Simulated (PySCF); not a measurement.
How long does PBE0 take for C7H13NSi?

C7H13NSi (SMILES C#CCC(C)(C)[SiH2]N=C) has 22 atoms, and is taken here as neutral and with spin multiplicity 1. An NMR calculation at the PBE0/pcSseg-1 level (225 basis functions) took 87 s in PySCF, on 1 thread of an Arm Neoverse N1. Every run below took under five minutes.

Neighbour distances include: Si–N 1.76 Å, Si–C 1.90 Å, C–N 1.26 Å, C–C 1.21 to 1.55 Å. NMR calculations, computed with PySCF 2.14.0 (with in-house routines). Settings: pcSseg-1 (225 functions); density fitting. Each one ran with 1 thread of an Arm Neoverse N1.

Method   Mean C shielding (ppm)  Mean H shielding (ppm)  HOMO–LUMO gap (eV)  Wall time  Notes
PBE0     121.9                   28.16                   6.28                87 s       continuum solvent, tetrahydrofuran
ωB97X-D  122.9                   28.38                   9.97                1.8 min

No cost ratio is given, since the runs differ in settings.

Times are wall-clock times, each measured once on a host shared with other jobs, which makes it rough. Results belong to these settings; their convergence is not shown here.
